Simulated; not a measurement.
# What HF and r²SCAN cost for C4H9BGeSi

C4H9BGeSi (SMILES BC1=[C]([GeH3])[SiH2]C=C1) has 16 atoms, and is taken here as neutral and with spin multiplicity 1. A run at the r²SCAN-D4/def2-SVP level (165 basis functions) took 6.9 s, on 2 threads of an Intel Xeon at 2.5 GHz (Skylake/Cascade Lake).

Neighbour distances include: Ge–C 1.94 Å, Si–C 1.88 to 1.90 Å, C–C 1.34 to 1.47 Å, B–C 1.54 Å. Single points, computed with an electronic-structure code. Each run used 2 threads of an Intel Xeon at 2.5 GHz (Skylake/Cascade Lake).

| Method | Basis | Energy (hartree) | HOMO–LUMO gap (eV) | Wall time | Notes |
| --- | --- | --- | --- | --- | --- |
| r²SCAN-D4 | def2-SVP (165 functions) | −2548.47876 | 2.74 | 6.9 s | no search from other starts |
| HF | STO-3G (61 functions) | −2516.55984 | – | 1.7 s |  |

No cost ratio is given, since the runs differ in settings.

The r²SCAN-D4/def2-SVP run was launched with `dft run input.yaml --threads 2 --pin off --max-ram 5220MiB --events-out events.jsonl --progress --plain --runs-dir runs`.

Times are wall-clock times, each measured once on a shared host, where other jobs can slow it. The times of the program are those of a development build of December 2026. Unless noted, its times include a search for a lower state from other starts. Results belong to these settings; their convergence is not shown here.
